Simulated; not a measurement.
CH2AlBSb: results and run times by method

CH2AlBSb has 6 atoms, and is taken here as neutral and with spin multiplicity 2. A run at the r²SCAN-D4/def2-SVP level (82 basis functions) finished in 25 s, on 1 thread of an AMD EPYC (Zen 3).

Neighbour distances: C–Sb 2.04 Å, Al–C 1.96 Å, B–C 1.51 Å, B–H 1.18 to 1.19 Å. Single points, run with an electronic-structure code. Settings: unrestricted. Hardware for each run: 1 thread of an AMD EPYC (Zen 3).

Method     Basis                    Energy (hartree)  Wall time  Notes
r²SCAN-D4  def2-SVP (82 functions)  −546.63702        25 s       no search from other starts; core potential
HF         STO-3G (48 functions)    −6553.23216       17 s

No cost ratio is given, since the runs differ in settings. ⟨S²⟩ of the unrestricted determinant reaches 1.54, against 0.75 for a pure spin state.

The r²SCAN-D4/def2-SVP run was launched with:
    dft run input.yaml --threads 1 --pin off --max-ram 2610MiB --events-out events.jsonl --progress --plain --runs-dir runs

Each time is the wall time of a single run on a shared host, where other jobs can slow it. The program was a development build of December 2026, and later builds may differ in speed. Unless noted, its times include a search for a lower state from other starts. The results hold for the settings shown, and need not be converged.
